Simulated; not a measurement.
# What HF and r²SCAN cost for C3H11GaOSi

C3H11GaOSi (SMILES [SiH3][O+]1CC[CH2][GaH2-]1) has 17 atoms, and is taken here as neutral and with spin multiplicity 1. A run at the r²SCAN-D4/def2-SVP level (161 basis functions) finished in 2.9 s, on 4 threads of an Arm Neoverse V1. Every run below took under ten seconds.

Neighbour distances include: Ga–O 2.16 Å, Ga–C 2.03 Å, Si–O 1.66 Å, C–O 1.42 Å. Single points, run with an electronic-structure code. Each one ran with 4 threads of an Arm Neoverse V1.

| Method | Basis | Energy (hartree) | Wall time | Notes |
| --- | --- | --- | --- | --- |
| r²SCAN-D4 | def2-SVP (161 functions) | −2409.89136 | 2.9 s | no search from other starts |
| HF | STO-3G (58 functions) | −2379.01012 | 0.36 s |  |

No cost ratio is given, since the runs differ in settings.

The r²SCAN-D4/def2-SVP run was launched with `dft run input.yaml --threads 4 --pin off --max-ram 7830MiB --events-out events.jsonl --progress --plain --runs-dir runs`.

Each time is the wall time of a single run on a host shared with other jobs, which makes it rough. The program was a development build of December 2026, and later builds may differ in speed. Unless noted, its times include a search for a lower state from other starts. The results hold for the settings shown, and need not be converged.
